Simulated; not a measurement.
# The cost of calculations on C8H8O

C8H8O (SMILES CC(=O)c1ccccc1) has 17 atoms, and is taken here as neutral and with spin multiplicity 1. A run at the CCSD(T)/def2-TZVPP level (391 basis functions) finished in 25 s, on one NVIDIA H100 GPU and 2 threads of an AMD EPYC 7R13 (Zen 3). Every run below took under a minute.

Neighbour distances: C–O 1.21 Å, C–C 1.38 to 1.51 Å, C–H 1.08 to 1.09 Å. Single points, run with an electronic-structure code. Hardware for each run: one NVIDIA H100 GPU and 2 threads of an AMD EPYC 7R13 (Zen 3).

| Method | Basis | Energy (hartree) | Correlation energy (hartree) | HOMO–LUMO gap (eV) | Dipole (D) | Wall time | Notes |
| --- | --- | --- | --- | --- | --- | --- | --- |
| LDA | def2-TZVPP (391 functions) | −381.64370 | – | 3.06 | – | 7.5 s |  |
| revPBE-D4 | def2-TZVPP (391 functions) | −384.98445 | – | 3.15 | – | 8.0 s |  |
| B97M-V | def2-TZVPP (391 functions) | −385.03959 | – | 3.85 | – | 12 s |  |
| r²SCAN-D4 | def2-TZVPP (391 functions) | −384.82556 | – | 3.57 | 3.08 | 7.0 s | also forces |
| BHLYP-D4 | def2-TZVPP (391 functions) | −384.82968 | – | 7.79 | – | 13 s |  |
| HSE06-D4 | def2-TZVPP (391 functions) | −384.57658 | – | 4.90 | – | 16 s |  |
| PBE0-D4 | def2-TZVPP (391 functions) | −384.59869 | – | 5.68 | – | 6.0 s |  |
| B2PLYP | def2-TZVPP (391 functions) | −384.71536 | – | – | – | 10 s | 9 frozen orbitals |
| MP2 | def2-QZVPP (753 functions) | −384.22646 | −1.59326 | – | – | 12 s | 9 frozen orbitals |
| RPA@PBE | def2-TZVPP (391 functions) | −384.89598 | −2.36273 | – | – | 18 s | 9 frozen orbitals |
| CCSD(T) | def2-TZVPP (391 functions) | −384.22162 | −1.60461 | – | – | 25 s | 9 frozen orbitals |

No ratio to LDA/def2-TZVPP is drawn for the higher levels, because of different settings or a GPU on a shared host. A busy host probably lengthened several of these runs.

The CCSD(T)/def2-TZVPP run was launched with `dft run in.yaml --threads 2 --pin off --events-out ev --progress --plain --max-ram 32768MiB --backend cuda --devices 0, --max-vram 18GiB`.

Times are wall-clock times, each measured once on a host shared with other jobs, which makes it rough. Other jobs may have used the GPU too. The program was a development build of December 2026, and later builds may differ in speed. Unless noted, its times include a search for a lower state from other starts. The results hold for the settings shown, and need not be converged.
